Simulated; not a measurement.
# C10H22Se: results and run times by method

C10H22Se has 33 atoms, and is taken here with a charge of −1 and with spin multiplicity 2. A run at the PBE0-D4/def2-SVP level (282 basis functions) took 25 s, on 4 threads of an Arm Neoverse V1. Every run below took under a minute.

Neighbour distances: C–Se 1.99 Å, C–C 1.53 to 1.54 Å, Se–H 1.49 Å, C–H 1.11 Å. Single points, computed with an electronic-structure code. Settings: def2-SVP (282 functions); unrestricted; no search from other starts. Each one ran with 4 threads of an Arm Neoverse V1.

| Method | Energy (hartree) | Wall time | Notes |
| --- | --- | --- | --- |
| LDA | −2788.05772 | 7.0 s | started from an earlier run |
| PBE-D4 | −2794.33334 | 13 s | started from an earlier run |
| PBE0-D4 | −2794.48383 | 25 s |  |

No ratio to PBE-D4 is drawn for PBE0-D4, since the runs differ in settings. The highest filled level lies above zero in at least one run, where the extra charge is then held only by the finite basis.

The PBE0-D4 run was launched with `dft run in.yaml --threads 4 --pin off --events-out ev --progress --plain --max-ram 6963MiB`.

Each time is the wall time of a single run on a host shared with other jobs, which makes it rough. The program was a development build of December 2026, and later builds may differ in speed. Results belong to these settings; their convergence is not shown here.
